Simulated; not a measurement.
# The cost of calculations on Zn6H22Te6

Zn6H22Te6 has 34 atoms, and is taken here with a charge of +1 and with spin multiplicity 2. A run at the PBE0-D4/def2-TZVP level (720 basis functions) finished in 28 s, on one NVIDIA H100 GPU and 2 threads of an AMD EPYC 7R13 (Zen 3).

Neighbour distances include: Zn–Te 2.59 to 3.10 Å, Zn–Zn 2.78 to 2.88 Å, Te–H 1.68 to 2.09 Å, Zn–H 1.55 to 1.78 Å. No bond of normal length joins Zn6H18Te6, H2 and H2, which come within 2.25 Å. Single points, run with an electronic-structure code. Settings: def2-TZVP (720 functions); unrestricted; no search from other starts; density fitting; core potential. Each one ran with one NVIDIA H100 GPU and 2 threads of an AMD EPYC 7R13 (Zen 3).
- PBE-D4 (started from an earlier run): 19 s; energy −12295.78296 hartree
- BHLYP-D4 (started from an earlier run): 35 s; energy −12296.81244 hartree
- PBE0-D4: 28 s; energy −12295.99261 hartree

No ratio to PBE-D4 is drawn for BHLYP-D4 or PBE0-D4, because of different settings or a start from an earlier run.

The PBE0-D4 run was launched with `dft run in.yaml --threads 2 --pin off --events-out ev --progress --plain --max-ram 32768MiB --backend cuda --devices 0, --max-vram 18GiB`.

Each time is the wall time of a single run on a shared host, where other jobs can slow it. Other jobs may have used the GPU too. The times of the program are those of a development build of December 2026. The results hold for the settings shown, and need not be converged.
